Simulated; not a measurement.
# C2HF3Zr at 2 levels of theory: results, times and hardware

C2HF3Zr has 7 atoms, and is taken here with a charge of +1 and with spin multiplicity 2. A run at the B2PLYP/def2-mTZVPP level (148 basis functions) finished in 1.9 min, on 4 threads of an Arm Neoverse V2. Every run below took under ten minutes.

Neighbour distances: Zr–F 1.89 Å, Zr–C 2.18 Å, C–C 1.23 Å, C–H 1.08 Å. Single point, run with an electronic-structure code. Settings: def2-TZVPD (243 functions); unrestricted; core potential. PBE0 took 5.0 min on 2 threads of an Arm Neoverse V1. Result: energy −422.96739 hartree.

Another geometry was used too. Neighbour distances: Zr–F 1.89 Å, Zr–C 2.18 Å, C–C 1.21 Å, C–H 1.07 Å. Single point with forces, computed with an electronic-structure code. Settings: def2-mTZVPP (148 functions); unrestricted; density fitting; core potential. B2PLYP (5 frozen orbitals) took 1.9 min on 4 threads of an Arm Neoverse V2. Result: energy −422.97689 hartree.

The B2PLYP/def2-mTZVPP run was launched with `dft run in.yaml --threads 4 --pin off --events-out ev --progress --plain --max-ram 10444MiB`.

Each time is the wall time of a single run on a host shared with other jobs, which makes it rough. The times of the program are those of a development build of December 2026. Unless noted, its times include a search for a lower state from other starts. The results hold for the settings shown, and need not be converged.
